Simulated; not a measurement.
# Cs3AlF6: results and run times by method

The system is a crystal of composition Cs3AlF6. A run at the PBE0 level (10 atoms, 4×4×4 k mesh) needed 33 s, on 4 threads of an Intel Xeon 6975P-C (Granite Rapids). Every run below took under a minute.

Starting cell: 10 atoms, space group Fm-3m, edges of 6.579 Å, angles of 60°, 20.13 Å³ per atom. Relaxations of cell and atoms, run with an electronic-structure code. Settings: a 6×6×6 k mesh; no spin polarisation. Hardware for each run: 4 threads of an Intel Xeon 6975P-C (Granite Rapids).
- PBE (plane waves to 420 eV with PAW): 9.7 s; relaxed volume 20.89 Å³/atom, gap 6.27 eV
- PBEsol (plane waves to 420 eV with PAW): 9.4 s; relaxed volume 19.60 Å³/atom, gap 6.49 eV
- r²SCAN (plane waves to 500 eV with PAW): 14 s; relaxed volume 19.88 Å³/atom, gap 7.40 eV

No ratio to PBE is drawn for r²SCAN, since the runs differ in settings.

Another cell: 10 atoms, space group Fm-3m, edges of 6.551 Å, angles of 60°, 19.88 Å³ per atom. Single point with forces, stress, DOS, Bader charges, populations and fields on a grid, computed with an electronic-structure code. Settings: plane waves to 420 eV with PAW; a 4×4×4 k mesh; no spin polarisation. PBE0 took 33 s on 4 threads of an Intel Xeon 6975P-C (Granite Rapids). Result: gap 9.35 eV, pressure 0.7 GPa, largest force 0.008 eV/Å.

The PBE0 run was launched with `dft run input.yaml --threads 4 --pin off --max-ram 10240MiB --backend cpu --events-out ev --progress --plain --runs-dir out`.

Each time is the wall time of a single run on a shared host, where other jobs can slow it. The program was a development build of December 2026, and later builds may differ in speed. Gaps are read on the k mesh, which can miss the band edges. Results belong to these settings; their convergence is not shown here.
